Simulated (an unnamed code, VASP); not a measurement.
# SrSiI6 at 2 levels of theory: results, times and hardware

The system is a crystal of composition SrSiI6. A relaxation of cell and atoms at the r²SCAN+rVV10 level (8 atoms, 4×4×4 k mesh) finished in 51 s in the unnamed code, on 4 threads of an Arm Neoverse V1.

Starting cell: 8 atoms, space group Fm-3m, edges of 8.281 Å, angles of 60°, 50.20 Å³ per atom. Relaxation of cell and atoms, computed with the unnamed code. Further output: fields on a grid. Settings: plane waves to 500 eV with PAW; a 4×4×4 k mesh; no spin polarisation. r²SCAN+rVV10 took 51 s on 4 threads of an Arm Neoverse V1. Result: relaxed volume 51.01 Å³/atom, no gap.

Starting cell: 8 atoms, space group I4/mmm, edges of 8.132 Å, angles of 121.8°, 121.8° and 87°, 46.20 Å³ per atom. Relaxation of cell and atoms, run with VASP 6.6.1. Settings: plane waves to 500 eV with PAW (I, Si, Sr_sv); a 4×4×4 k mesh; no spin polarisation; PBEsol. Result: relaxed volume 50.36 Å³/atom, no gap.

The r²SCAN+rVV10 run was launched with `dft run input.yaml --threads 4 --pin off --max-ram 4608MiB --backend cpu --events-out ev --progress --plain --runs-dir out`.

Each time is the wall time of a single run on a shared host, where other jobs can slow it. The unnamed code was a development build of December 2026, and later builds may differ in speed. Results belong to these settings; their convergence is not shown here.
